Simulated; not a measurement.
# C2H7AgSi: results and run times by method

C2H7AgSi (SMILES C[SiH](C)[Ag]) has 11 atoms, and is taken here as neutral and with spin multiplicity 3, which need not be its ground state. A run at the PBE0/def2-TZVPD level (220 basis functions) needed 20 s, on 2 threads of an AMD EPYC 7R43 (Zen 3). Every run below took under a minute.

Neighbour distances: Ag–Si 2.41 Å, Si–C 1.89 Å, Si–H 1.50 Å, C–H 1.10 Å. Single point, run with an electronic-structure code. Settings: def2-TZVPD (220 functions); unrestricted; core potential. PBE0 took 20 s on 2 threads of an AMD EPYC 7R43 (Zen 3). Result: energy −516.64627 hartree.

Another geometry was used too. Neighbour distances: Ag–Si 2.49 Å, Si–C 1.93 Å, Si–H 1.50 Å, C–H 1.09 Å. Single point, computed with an electronic-structure code. Settings: def2-SVP (112 functions); unrestricted; no search from other starts; core potential. r²SCAN-D4 took 4.8 s on 2 threads of an AMD EPYC 7R43 (Zen 3). Result: energy −516.61845 hartree.

The PBE0/def2-TZVPD run was launched with `dft run input.yaml --threads 2 --pin off --max-ram 4350MiB --events-out events.jsonl --progress --plain --runs-dir runs`.

Each time is the wall time of a single run on a shared host, where other jobs can slow it. The times of the program are those of a development build of December 2026. Unless noted, its times include a search for a lower state from other starts. Results belong to these settings; their convergence is not shown here.
